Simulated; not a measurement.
# C2H7NaSi at 2 levels of theory: results, times and hardware

C2H7NaSi has 11 atoms, and is taken here as neutral and with spin multiplicity 1. A run at the r²SCAN-D4/def2-SVP level (96 basis functions) finished in 4.5 s, on 1 thread of an Arm Neoverse V2.

Neighbour distances include: Na–Si 3.43 Å, Si–C 1.85 Å, Na–C 2.39 Å, C–C 1.53 Å. Single points, run with an electronic-structure code. Each run used 1 thread of an Arm Neoverse V2.

| Method | Basis | Energy (hartree) | Wall time | Notes |
| --- | --- | --- | --- | --- |
| r²SCAN-D4 | def2-SVP (96 functions) | −531.85118 | 4.5 s | no search from other starts |
| HF | STO-3G (35 functions) | −524.28231 | 0.18 s |  |

No cost ratio is given, since the runs differ in settings.

The r²SCAN-D4/def2-SVP run was launched with `dft run input.yaml --threads 1 --pin off --max-ram 2610MiB --events-out events.jsonl --progress --plain --runs-dir runs`.

Each time is the wall time of a single run on a shared host, where other jobs can slow it. The times of the program are those of a development build of December 2026. Unless noted, its times include a search for a lower state from other starts. Results belong to these settings; their convergence is not shown here.
